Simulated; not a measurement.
# The cost of calculations on NaPaS2

The system is a crystal of composition NaPaS2. A run at the r²SCAN level (4 atoms, 10×10×10 k mesh) finished in 61 s, on 2 threads of an AMD EPYC 9R45 (Zen 5). Every run below took under five minutes.

Cell: 4 atoms, space group R-3m, edges of 7.275 Å, angles of 31.1°, 22.83 Å³ per atom. Single points with forces and stress, computed with an electronic-structure code. Settings: a 10×10×10 k mesh. Each run used 2 threads of an AMD EPYC 9R45 (Zen 5).

| Method | Basis | Gap (eV) | Pressure (GPa) | Largest force (eV/Å) | Net moment (μB) | Wall time | Notes |
| --- | --- | --- | --- | --- | --- | --- | --- |
| PBE | PAW, 420 eV | none | −1.6 | 0.104 | – | 2.6 s | no spin polarisation |
| r²SCAN | PAW, 500 eV | none | 0.6 | 0.210 | 1.91 | 61 s | spin-polarised; also populations and fields on a grid |

No cost ratio is given, since the runs differ in settings.

The r²SCAN run was launched with `dft run input.yaml --threads 2 --pin off --max-ram 3072MiB --backend cpu --events-out ev --progress --plain --runs-dir out`.

Times are wall-clock times, each measured once on a shared host, where other jobs can slow it. The program was a development build of December 2026, and later builds may differ in speed. With spin, its times can include a search for a lower state. Results belong to these settings; their convergence is not shown here.
